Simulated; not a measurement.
# The cost of calculations on GeI3

GeI3 has 4 atoms, and is taken here as neutral and with spin multiplicity 2. A run at the PBE0-D4/def2-TZVPD level (231 basis functions) took 15 s, on 4 threads of an Arm Neoverse V2, building on an earlier run.

Neighbour distances: Ge–I 2.70 Å. Single points, computed with an electronic-structure code. Settings: def2-TZVPD (231 functions); unrestricted; no search from other starts; core potential; started from an earlier run. Each one ran with 4 threads of an Arm Neoverse V2.

| Method | Energy (hartree) | Wall time |
| --- | --- | --- |
| PBE-D4 | −2969.89172 | 5.5 s |
| r²SCAN-D4 | −2970.56662 | 12 s |
| PBE0-D4 | −2970.00909 | 15 s |

No ratio to PBE-D4 is drawn for r²SCAN-D4 or PBE0-D4, because of a start from an earlier run.

The PBE0-D4 run was launched with `dft run in.yaml --threads 4 --pin off --events-out ev --progress --plain --max-ram 3916MiB`.

Times are wall-clock times, each measured once on a shared host, where other jobs can slow it. The times of the program are those of a development build of December 2026. The results hold for the settings shown, and need not be converged.
